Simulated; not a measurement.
# Zr30B2O64 at 2 levels of theory: results, times and hardware

The system is a supercell of composition Zr30B2O64 with a charge of −2 per cell. A run at the HSE06 level (96 atoms, 1×1×1 shifted k mesh) needed 32 s, on one NVIDIA GB200 GPU and 8 threads of an Arm Neoverse V2. Every run below took under a minute.

Cell: 96 atoms, edges of 10.256, 10.423 and 10.590 Å, angles of 90°, 99.6° and 90°, 11.63 Å³ per atom. Single point with forces, populations and analysis of states, computed with an electronic-structure code. Settings: plane waves to 420 eV with PAW; a 1×1×1 shifted k mesh; no spin polarisation; symmetry off. HSE06 took 32 s on one NVIDIA GB200 GPU and 8 threads of an Arm Neoverse V2. Result: gap 5.46 eV, largest force 0.621 eV/Å.

The forces show that the atoms are well away from equilibrium.

Starting cell: 96 atoms, edges of 10.256, 10.423 and 10.590 Å, angles of 90°, 99.6° and 90°, 11.63 Å³ per atom. Its atoms' positions may differ from those above. Relaxation of the atoms, run with an electronic-structure code. Further output: populations. Settings: plane waves to 420 eV with PAW; a 1×1×1 shifted k mesh; no spin polarisation; symmetry off. PBEsol took 10 s on one NVIDIA GB200 GPU and 8 threads of an Arm Neoverse V2. Result: gap 3.84 eV.

The HSE06 run was launched with `dft run in.yaml --threads 8 --pin off --max-ram 118750MiB --runs-dir r --events-out ev --progress --plain --backend cuda --devices 0, --max-vram 170GiB`.

Each time is the wall time of a single run on a shared host, where other jobs can slow it. Other jobs may have used the GPU too. The program was a development build of December 2026, and later builds may differ in speed. Gaps lie between the cell's highest filled and lowest empty level on the k mesh. The results hold for the settings shown, and need not be converged.
